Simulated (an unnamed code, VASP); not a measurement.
# How long does r²SCAN take for KCaBr3?

The system is a crystal of composition KCaBr3. A relaxation of cell and atoms at the r²SCAN+rVV10 level (10 atoms, 4×4×4 k mesh) needed 65 min in VASP, with 1 MPI rank on an Intel Xeon (Emerald Rapids).

Starting cell: 10 atoms, space group I4/mcm, edges of 7.841 Å, angles of 121.4°, 121.4° and 87.6°, 33.34 Å³ per atom. Relaxation of cell and atoms, run with VASP 6.6.1. Settings: plane waves to 550 eV with PAW (Br, Ca_sv, K_sv); a 4×4×4 k mesh; no spin polarisation. r²SCAN+rVV10 took 65 min with 1 MPI rank on an Intel Xeon (Emerald Rapids). Result: relaxed volume 33.79 Å³/atom, gap 4.90 eV.

The time of r²SCAN+rVV10 includes a first relaxation with PBE, which took 25 min.

Starting cell: 10 atoms, space group I4/mcm, edges of 7.717 Å, angles of 120.2°, 120.2° and 89.7°, 32.43 Å³ per atom. Relaxation of cell and atoms, computed with the unnamed code. Settings: plane waves to 420 eV with PAW; a 4×4×4 k mesh; no spin polarisation; PBEsol. Result: relaxed volume 33.34 Å³/atom, gap 4.23 eV.

Each step of the r²SCAN+rVV10 run was launched with `mpirun -np 1 vasp_std > vasp.out`.

Times are wall-clock times, each measured once on a shared host, where other jobs can slow it. Gaps are read on the k mesh, which can miss the band edges. Results belong to these settings; their convergence is not shown here.
